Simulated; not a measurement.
# LiSc at 2 levels of theory: results, times and hardware

The system is a crystal of composition LiSc. A relaxation of cell and atoms at the r²SCAN level (4 atoms, 10×10×10 k mesh) needed 29 s, on 1 thread of an Arm Neoverse V2.

Starting cell: 4 atoms, space group Fd-3m, edges of 5.163 Å, angles of 60°, 24.33 Å³ per atom. Relaxation of cell and atoms, computed with an electronic-structure code. Settings: plane waves to 500 eV with PAW; a 10×10×10 k mesh; no spin polarisation. r²SCAN took 29 s on 1 thread of an Arm Neoverse V2. Result: relaxed volume 21.92 Å³/atom, no gap.

Starting cell: 4 atoms, space group Fd-3m, edges of 5.124 Å, angles of 60°, 23.78 Å³ per atom. Relaxation of cell and atoms, computed with an electronic-structure code. Settings: plane waves to 420 eV with PAW; a 10×10×10 k mesh; no spin polarisation. PBEsol took 17 s on 1 thread of an Arm Neoverse V1. Result: relaxed volume 21.18 Å³/atom, no gap.

The r²SCAN run was launched with `dft run input.yaml --threads 1 --pin off --max-ram 2560MiB --backend cpu --events-out ev --progress --plain --runs-dir out`.

Each time is the wall time of a single run on a shared host, where other jobs can slow it. The times of the program are those of a development build of December 2026. Results belong to these settings; their convergence is not shown here.
